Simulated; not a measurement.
# Timings for C2H7AlFNTe: BHLYP and B3LYP

C2H7AlFNTe (SMILES [CH3][AlH][C](N)(F)[TeH]) has 13 atoms, and is taken here as neutral and with spin multiplicity 1. A geometry optimisation at the B3LYP-D4/def2-SVP level (135 basis functions) finished in 3.0 min, on 2 threads of an Intel Xeon Platinum 8375C (Ice Lake).

Neighbour distances at the start include: C–Te 2.15 Å, Al–C 2.00 to 2.02 Å, C–F 1.40 Å, C–N 1.38 Å. Geometry optimisations, run with an electronic-structure code. Settings: def2-SVP (135 functions); core potential.
- B3LYP-D4: 3.0 min on 2 threads of an Intel Xeon Platinum 8375C (Ice Lake); energy −745.35590 hartree, dipole 6.65 D
- BHLYP: 4.8 min on 2 threads of an AMD EPYC 7R43 (Zen 3); energy −745.04406 hartree, dipole 7.33 D

No cost ratio is given, since the runs differ in hardware.

The B3LYP-D4 run was launched with `dft run input.yaml --threads 2 --pin off --max-ram 3072MiB --backend cpu --events-out ev --progress --plain --runs-dir out`.

Times are wall-clock times, each measured once on a shared host, where other jobs can slow it. The times of the program are those of a development build of December 2026. Unless noted, its times include a search for a lower state from other starts. The results hold for the settings shown, and need not be converged.
